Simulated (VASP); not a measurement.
# GaPH2: results and run times by method

The system is a slab of composition GaPH2. A run at the HSE06-D3(BJ) level (4 atoms, 6×6×1 k mesh) finished in 19 min in VASP, with 1 MPI rank on an Intel Xeon Platinum 8488C (Sapphire Rapids).

Cell: 4 atoms, edges of 3.878, 3.878 and 32.000 Å, angles of 90°, 90° and 120°. Single points with forces and stress, run with VASP 6.6.1. Settings: no spin polarisation.

| Method | Basis | k mesh | Gap (eV) | Largest force (eV/Å) | Wall time | Hardware | Notes |
| --- | --- | --- | --- | --- | --- | --- | --- |
| PBE-D3(BJ) | PAW (Ga_d, H, P), 520 eV | 6×6×1 | 2.48 | 0.016 | 1.7 min | 1 MPI rank, Intel Xeon Platinum 8488C (Sapphire Rapids) |  |
| r²SCAN | PAW (Ga_d, H, P), 440 eV | 9×9×1 | 2.90 | 0.244 | 14 min | 1 MPI rank, AMD EPYC (Zen 3) |  |
| HSE06-D3(BJ) | PAW (Ga_d, H, P), 520 eV | 6×6×1 | 3.39 | 0.269 | 19 min | 1 MPI rank, Intel Xeon Platinum 8488C (Sapphire Rapids) | also fields on a grid |

No ratio to PBE-D3(BJ) is drawn for r²SCAN or HSE06-D3(BJ), since the runs differ in hardware or settings. The gap is 0.91 eV wider with HSE06-D3(BJ) than with PBE-D3(BJ). The times of r²SCAN and HSE06-D3(BJ) include a first step with PBE, which took 2.8 min and 75 s.

Each step of the HSE06-D3(BJ) run was launched with `mpirun -np 1 vasp_std > vasp.out`.

Each time is the wall time of a single run on a host shared with other jobs, which makes it rough. Gaps lie between the cell's highest filled and lowest empty level on the k mesh. The results hold for the settings shown, and need not be converged.
